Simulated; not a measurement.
# Timings for InSiNH2: r²SCAN and PBE0

InSiNH2 (SMILES [NH]1[SiH-][In+]1) has 5 atoms, and is taken here as neutral and with spin multiplicity 3, which need not be its ground state. A run at the PBE0/def2-TZVPD level (154 basis functions) finished in 2.8 s, on 2 threads of an Intel Xeon 6975P-C (Granite Rapids).

Neighbour distances include: In–Si 3.07 Å, In–N 2.18 Å, Si–N 1.68 Å, Si–H 1.61 Å. Single point, computed with an electronic-structure code. Settings: def2-TZVPD (154 functions); unrestricted; core potential. PBE0 took 2.8 s on 2 threads of an Intel Xeon 6975P-C (Granite Rapids). Result: energy −535.35830 hartree.

Another geometry was used too. Neighbour distances include: In–Si 2.78 Å, In–N 2.18 Å, Si–N 1.69 Å, Si–H 1.51 Å. Single point, computed with an electronic-structure code. Settings: def2-SVP (68 functions); unrestricted; no search from other starts; core potential. r²SCAN-D4 took 1.2 s on 2 threads of an Intel Xeon 6975P-C (Granite Rapids). Result: energy −535.36929 hartree.

The PBE0/def2-TZVPD run was launched with `dft run input.yaml --threads 2 --pin off --max-ram 4350MiB --events-out events.jsonl --progress --plain --runs-dir runs`.

Each time is the wall time of a single run on a host shared with other jobs, which makes it rough. The program was a development build of December 2026, and later builds may differ in speed. Unless noted, its times include a search for a lower state from other starts. The results hold for the settings shown, and need not be converged.
